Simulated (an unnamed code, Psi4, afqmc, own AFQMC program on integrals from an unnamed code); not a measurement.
# CrH4 at 13 levels of theory: results, times and hardware

CrH4 has 5 atoms, and is taken here as neutral and with spin multiplicity 3, which need not be its ground state. A run at the CCSDT(Q)/def2-SVP level (51 basis functions) took 36 s in the unnamed code, on 1 thread of an AMD EPYC 9B45 (Zen 5).

Neighbour distances: Cr–H 1.59 Å. The geometry need not be a minimum. Single points, run with the unnamed code. Settings: def2-SVP (51 functions).

| Method | Energy (hartree) | Correlation energy (hartree) | Wall time | Hardware | Notes |
| --- | --- | --- | --- | --- | --- |
| PBE | −1046.35400 | – | 0.69 s | 1 thread, AMD EPYC 9B45 (Zen 5) | unrestricted |
| r²SCAN | −1046.56667 | – | 2.4 s | 1 thread, Intel Xeon Platinum 8488C (Sapphire Rapids) | unrestricted |
| HF | −1045.27941 | – | 1.0 s | 1 thread, AMD EPYC 9B45 (Zen 5) | unrestricted |
| B3LYP | −1046.61101 | – | 0.99 s | 1 thread, AMD EPYC 9B45 (Zen 5) | unrestricted |
| BHLYP | −1046.50735 | – | 0.96 s | 1 thread, AMD EPYC 9B45 (Zen 5) | unrestricted |
| r²SCAN0 | −1046.51170 | – | 1.6 s | 1 thread, AMD EPYC 9B45 (Zen 5) | unrestricted |
| B2PLYP | −1046.26295 | – | 0.99 s | 1 thread, AMD EPYC 9B45 (Zen 5) | 9 frozen orbitals; unrestricted |
| RPA@PBE | −1045.63071 | −0.43841 | 1.2 s | 1 thread, AMD EPYC 9B45 (Zen 5) | 9 frozen orbitals; unrestricted |
| CCSD(T) | −1045.50730 | −0.28122 | 9.5 s | 1 thread, AMD EPYC 9B45 (Zen 5) | 9 frozen orbitals; restricted open-shell; also forces |
| CCSDT(Q) | −1045.50939 | −0.28331 | 36 s | 1 thread, AMD EPYC 9B45 (Zen 5) | 9 frozen orbitals; restricted open-shell |

No ratio to PBE is drawn for the higher levels, because of different hardware or settings or searches for a lower state. ⟨S²⟩ of the unrestricted determinant reaches 3.22, against 2.00 for a pure spin state. CCSDT(Q) lies 2.09 millihartree below CCSD(T). The T1 diagnostic reaches 0.081, so coupled cluster is less dependable here than usual.

Another geometry was used too. No bond of normal length joins its 5 pieces, which come within 3.75 Å. The geometry need not be a minimum. Single point, run with afqmc (an in-house AFQMC program). Settings: def2-SVP (51 functions); unrestricted; 10 correlated electrons; integrals made beforehand. AFQMC/HF (phaseless, with the HF trial state; statistical error 1.75 millihartree) result: energy −1045.26076 hartree.

Another geometry was used too. Neighbour distances: Cr–H 1.60 Å. Single points, run with the unnamed code. Settings: def2-TZVP (69 functions); unrestricted; no search from other starts; started from an earlier run. Hardware for each run: 2 threads of an AMD EPYC 7R43 (Zen 3).

| Method | Energy (hartree) | Correlation energy (hartree) | Wall time | Notes |
| --- | --- | --- | --- | --- |
| PBE-D4 | −1046.51227 | – | 2.2 s |  |
| MP2 | −1045.88419 | −0.45443 | 1.3 s | 5 frozen orbitals |

No cost ratio is given, because of a start from an earlier run. ⟨S²⟩ of the unrestricted determinant reaches 3.01, against 2.00 for a pure spin state.

Another geometry was used too. Neighbour distances: Cr–H 1.55 Å. Single points, run with Psi4 1.11. Settings: def2-TZVP (69 functions); unrestricted. Each one ran with 1 thread of an AMD EPYC 9R45 (Zen 5).

| Method | Energy (hartree) | Dipole (D) | Notes |
| --- | --- | --- | --- |
| PBE | −1046.50827 | 0.02 |  |
| r²SCAN | −1046.71568 | 0.02 | also forces |
| B3LYP | −1046.76592 | 0.02 | also forces |

The CCSDT(Q)/def2-SVP run was launched with `dft run in.yaml --threads 1 --pin off --events-out ev --progress --plain --max-ram 2393MiB`.

Each time is the wall time of a single run on a shared host, where other jobs can slow it. The times of the unnamed code are those of a development build of December 2026. Unless noted, its times include a search for a lower state from other starts. The results hold for the settings shown, and need not be converged.
